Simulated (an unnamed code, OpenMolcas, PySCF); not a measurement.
# How long does CCSD(T) take for GaCl3?

GaCl3 has 4 atoms, and is taken here as neutral and with spin multiplicity 1. A run at the CCSD(T)/def2-QZVPP level (270 basis functions) took 12 s in the unnamed code, on one NVIDIA H100 GPU and 2 threads of an AMD EPYC 7R13 (Zen 3).

Neighbour distances: Ga–Cl 2.12 Å. Single points, computed with the unnamed code.

| Method | Basis | Energy (hartree) | Wall time | Hardware | Notes |
| --- | --- | --- | --- | --- | --- |
| LDA | def2-TZVPP | −3298.18331 | 1.4 s | 2 threads, AMD EPYC 7R13 (Zen 3) | also forces |
| PBE-D4 | def2-TZVPP | −3304.81467 | 1.9 s | 2 threads, AMD EPYC 7R13 (Zen 3) | also forces |
| B97M-V | def2-TZVPP | −3304.93953 | 6.5 s | 2 threads, AMD EPYC 7R13 (Zen 3) | also forces |
| r²SCAN-D4 | def2-TZVPP | −3305.56863 | 4.3 s | 2 threads, AMD EPYC 7R13 (Zen 3) | also forces |
| B3LYP-D4 | def2-TZVPP | −3305.76398 | 4.5 s | 2 threads, AMD EPYC 7R13 (Zen 3) | also forces |
| PBE0-D4 | def2-TZVPP | −3304.96544 | 4.3 s | 2 threads, AMD EPYC 7R13 (Zen 3) | also forces |
| ωB97M-V | def2-TZVPP | −3305.49972 | 9.5 s | 2 threads, AMD EPYC 7R13 (Zen 3) | also forces |
| PBE-QIDH | def2-TZVPP | −3304.32089 | 4.6 s | 2 threads, AMD EPYC 7R13 (Zen 3) |  |
| MP2 | def2-TZVPP | −3302.59452 | 2.9 s | 2 threads, AMD EPYC 7R13 (Zen 3) |  |
| CCSD(T) | def2-TZVPP | −3302.67011 | 10 s | 1 × NVIDIA H100 + 2 threads, AMD EPYC 7R13 (Zen 3) |  |
| CCSD(T) | def2-QZVPP (270 functions) | −3302.81252 | 12 s | 1 × NVIDIA H100 + 2 threads, AMD EPYC 7R13 (Zen 3) |  |

On like hardware and at like settings, r²SCAN-D4/def2-TZVPP took about 2.2 times as long as PBE-D4/def2-TZVPP, and ωB97M-V/def2-TZVPP about 5.0 times. No ratio to PBE-D4/def2-TZVPP is drawn for some of the others, since the runs differ in hardware or settings.

Neighbour distances: Ga–Cl 2.12 Å. Single points, run with the unnamed code. Settings: def2-TZVP (159 functions); no search from other starts; started from an earlier run. Each one ran with 4 threads of an Arm Neoverse V2.

| Method | Energy (hartree) | Correlation energy (hartree) | HOMO–LUMO gap (eV) | Wall time | Notes |
| --- | --- | --- | --- | --- | --- |
| PBE-D4 | −3304.81459 | – | 5.03 | 1.2 s |  |
| RPA@PBE | −3303.12014 | −1.21515 | – | 2.3 s | 24 frozen orbitals |

No cost ratio is given, because of a start from an earlier run.

Neighbour distances: Ga–Cl 2.12 Å. Single points, run with PySCF 2.14.0 (with in-house routines). Settings: def2-TZVP (159 functions); density fitting. Hardware for each run: 1 thread of an Arm Neoverse N1.

| Method | Energy (hartree) | HOMO–LUMO gap (eV) | Dipole (D) |
| --- | --- | --- | --- |
| PBE-D3(BJ) | −3304.81342 | 5.04 | 0.04 |
| r²SCAN-D3(BJ) | −3305.56875 | 5.69 | 0.05 |
| HF | −3301.97109 | 14.26 | 0.06 |
| B3LYP-D3(BJ) | −3305.76369 | 6.80 | 0.05 |

Another geometry was used too. Neighbour distances: Ga–Cl 2.11 Å. Single points, run with OpenMolcas 26.06. Settings: aug-cc-pVDZ (117 functions). Each one ran with 1 thread of an Arm Neoverse V1.

| Method | Energy (hartree) | Correlation energy (hartree) | HOMO–LUMO gap (eV) | Notes |
| --- | --- | --- | --- | --- |
| PBE | −3304.74714 | – | 5.00 | also forces |
| r²SCAN | −3305.50668 | – | 5.66 | also forces |
| HF | −3301.91832 | – | 13.45 | also forces |
| PBE0 | −3304.90446 | – | 7.33 | also forces |
| B2PLYP | −3304.77881 | – | – | 24 frozen orbitals |
| MP2 | −3302.43090 | −0.51258 | – | 24 frozen orbitals |
| CCSD(T) | −3302.48333 | −0.56501 | – | 24 frozen orbitals; Cholesky decomposition |

The CCSD(T)/aug-cc-pVDZ run was launched with `pymolcas job.inp > job.log`.

Each time is the wall time of a single run on a shared host, where other jobs can slow it. Other jobs may have used the GPU too. The unnamed code was a development build of December 2026, and later builds may differ in speed. Unless noted, its times include a search for a lower state from other starts. The results hold for the settings shown, and need not be converged.
